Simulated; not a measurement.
# In7Sb8H24 at 7 levels of theory: results, times and hardware

In7Sb8H24 has 39 atoms, and is taken here with a charge of +1 and with spin multiplicity 1. A run at the RPA@PBE/def2-SVP level (510 basis functions) needed 23 s, on one NVIDIA H100 GPU and 2 threads of an AMD EPYC 7R13 (Zen 3), building on an earlier run. Every run below took under a minute.

Neighbour distances: In–Sb 2.81 to 2.96 Å, Sb–H 1.72 Å, In–H 1.73 Å. Single points, run with an electronic-structure code. Settings: def2-SVP (510 functions); no search from other starts; core potential. Each run used one NVIDIA H100 GPU and 2 threads of an AMD EPYC 7R13 (Zen 3).

| Method | Energy (hartree) | Correlation energy (hartree) | HOMO–LUMO gap (eV) | Wall time | Notes |
| --- | --- | --- | --- | --- | --- |
| PBE-D4 | −3267.24205 | – | 2.97 | 8.5 s | density fitting; started from an earlier run |
| revPBE-D4 | −3268.07885 | – | 3.00 | 11 s | density fitting; started from an earlier run |
| r²SCAN-D4 | −3268.51777 | – | 3.33 | 7.5 s | density fitting; started from an earlier run |
| PBE0 | −3267.29342 | – | – | 11 s | density fitting; also forces |
| ωB97X-V | −3266.97033 | – | 8.07 | 24 s | density fitting; started from an earlier run |
| MP2 | −3254.04216 | −1.67596 | – | 22 s | 60 frozen orbitals; started from an earlier run |
| RPA@PBE | −3255.15550 | −3.06871 | – | 23 s | 60 frozen orbitals; started from an earlier run |

No ratio to PBE-D4 is drawn for the higher levels, because of different settings or a start from an earlier run.

The RPA@PBE run was launched with `dft run in.yaml --threads 2 --pin off --events-out ev --progress --plain --max-ram 32768MiB --backend cuda --devices 0, --max-vram 18GiB`.

Times are wall-clock times, each measured once on a host shared with other jobs, which makes it rough. Other jobs may have used the GPU too. The program was a development build of December 2026, and later builds may differ in speed. The results hold for the settings shown, and need not be converged.
